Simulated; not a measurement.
# The cost of calculations on C32ClCrF16N8

C32ClCrF16N8 has 58 atoms, and is taken here as neutral and with spin multiplicity 2. A run at the PBE0-D4/def2-SVP level (833 basis functions) took 2.3 min, on one NVIDIA H100 GPU and 4 threads of an AMD EPYC 7R13 (Zen 3), building on an earlier run.

Neighbour distances include: Cr–Cl 2.17 Å, Cr–N 1.97 Å, C–F 1.33 Å, C–N 1.32 to 1.39 Å. Single points, computed with an electronic-structure code. Settings: unrestricted; no search from other starts; density fitting. Each one ran with one NVIDIA H100 GPU and 4 threads of an AMD EPYC 7R13 (Zen 3).

| Method | Basis | Energy (hartree) | Wall time | Notes |
| --- | --- | --- | --- | --- |
| PBE-D4 | def2-SVP (833 functions) | −4753.36092 | 23 s | started from an earlier run |
| B97M-V | def2-SVP (833 functions) | −4755.96995 | 58 s | started from an earlier run |
| r²SCAN-D4 | def2-SVP (833 functions) | −4755.43371 | 23 s | started from an earlier run |
| HF | 6-31G (544 functions) | −4739.87338 | 26 s |  |
| B3LYP-D4 | 6-31G (544 functions) | −4758.82700 | 28 s |  |
| PBE0-D4 | def2-SVP (833 functions) | −4753.33789 | 2.3 min | started from an earlier run |
| r²SCAN0-D4 | def2-SVP (833 functions) | −4754.88849 | 41 s | started from an earlier run |

No ratio to PBE-D4/def2-SVP is drawn for the higher levels, because of different settings or a start from an earlier run. ⟨S²⟩ of the unrestricted determinant reaches 5.59, against 0.75 for a pure spin state.

The PBE0-D4/def2-SVP run was launched with `dft run in.yaml --threads 4 --pin off --events-out ev --progress --plain --max-ram 41984MiB --backend cuda --devices 0, --max-vram 37GiB`.

Times are wall-clock times, each measured once on a host shared with other jobs, which makes it rough. Other jobs may have used the GPU too. The times of the program are those of a development build of December 2026. Results belong to these settings; their convergence is not shown here.
